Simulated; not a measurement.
What PBE and CCSD(T) cost for BSiNH2

BSiNH2 (SMILES B[Si]#N) has 5 atoms, and is taken here as neutral and with spin multiplicity 1. A run at the CCSD(T)/def2-TZVPP level (132 basis functions) needed 7.5 s, on 2 threads of an Arm Neoverse V2. Every run below took under ten seconds.

Neighbour distances: Si–N 1.57 Å, B–Si 1.98 Å, B–H 1.19 Å. Single points, run with an electronic-structure code. Settings: def2-TZVPP (132 functions). Hardware for each run: 2 threads of an Arm Neoverse V2.

Method     Energy (hartree)  Correlation energy (hartree)  HOMO–LUMO gap (eV)  Wall time  Notes
PBE-D4     −369.94165        –                             –                   1.0 s
r²SCAN-D4  −370.11087        –                             –                   1.7 s
B3LYP-D4   −370.21724        –                             –                   1.0 s
PBE0-D4    −369.95595        –                             3.36                0.95 s
ωB97M-V    −370.12581        –                             –                   3.6 s
CCSD(T)    −369.56995        −0.47680                      –                   7.5 s      7 frozen orbitals

On like hardware and at like settings, r²SCAN-D4 took about 1.7 times as long as PBE-D4, ωB97M-V about 3.6 times and CCSD(T) about 7.5 times. No ratio to PBE-D4 is drawn for PBE0-D4, because of a very short run.

The CCSD(T) run was launched with:
    dft run in.yaml --threads 2 --pin off --events-out ev --progress --plain --max-ram 4352MiB

Times are wall-clock times, each measured once on a host shared with other jobs, which makes it rough. The program was a development build of December 2026, and later builds may differ in speed. Unless noted, its times include a search for a lower state from other starts. Results belong to these settings; their convergence is not shown here.
